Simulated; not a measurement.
Timings for CeW2O8: PBE and r²SCAN

The system is a periodic cell of composition CeW2O8. A run at the r²SCAN level (22 atoms, 3×3×3 k mesh) needed 3.1 min, on 1 thread of an AMD EPYC 7R43 (Zen 3). Every run below took under five minutes.

Cell: 22 atoms, space group C2/c, edges of 7.356, 7.356 and 7.914 Å, angles of 116.2°, 116.2° and 68.7°, 15.31 Å³ per atom. Single points with forces, stress, populations and field gradients, computed with an electronic-structure code. Settings: a 3×3×3 k mesh; no spin polarisation. Hardware for each run: 1 thread of an AMD EPYC 7R43 (Zen 3).

Method  Basis        Gap (eV)  Pressure (GPa)  Largest force (eV/Å)  Wall time
PBE     PAW, 420 eV  1.66      −5.0            1.504                 62 s
r²SCAN  PAW, 500 eV  1.92      −9.5            2.259                 3.1 min

No cost ratio is given, since the runs differ in settings. The forces show that the atoms are well away from equilibrium.

The r²SCAN run was launched with:
    dft run input.yaml --threads 1 --pin off --max-ram 2560MiB --backend cpu --events-out ev --progress --plain --runs-dir out

Each time is the wall time of a single run on a host shared with other jobs, which makes it rough. The times of the program are those of a development build of December 2026. Gaps are read on the k mesh, which can miss the band edges. The results hold for the settings shown, and need not be converged.
